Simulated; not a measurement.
# How long does PBE0 take for B4F2?

B4F2 has 6 atoms, and is taken here as neutral and with spin multiplicity 3, which need not be its ground state. A run at the PBE0-D4/def2-TZVP level (186 basis functions) finished in 2.9 s, on 4 threads of an Arm Neoverse V2. Every run below took under ten seconds.

Neighbour distances: B–F 1.31 Å, B–B 1.53 to 1.76 Å. Single points, computed with an electronic-structure code. Settings: def2-TZVP (186 functions); unrestricted; no search from other starts. Each run used 4 threads of an Arm Neoverse V2.
- PBE-D4 (started from an earlier run): 2.2 s; energy −298.79367 hartree
- r²SCAN-D4 (started from an earlier run): 5.5 s; energy −298.99012 hartree
- PBE0-D4: 2.9 s; energy −298.79902 hartree

No ratio to PBE-D4 is drawn for r²SCAN-D4 or PBE0-D4, because of different settings or a start from an earlier run.

The PBE0-D4 run was launched with `dft run in.yaml --threads 4 --pin off --events-out ev --progress --plain --max-ram 3916MiB`.

Each time is the wall time of a single run on a shared host, where other jobs can slow it. The program was a development build of December 2026, and later builds may differ in speed. The results hold for the settings shown, and need not be converged.
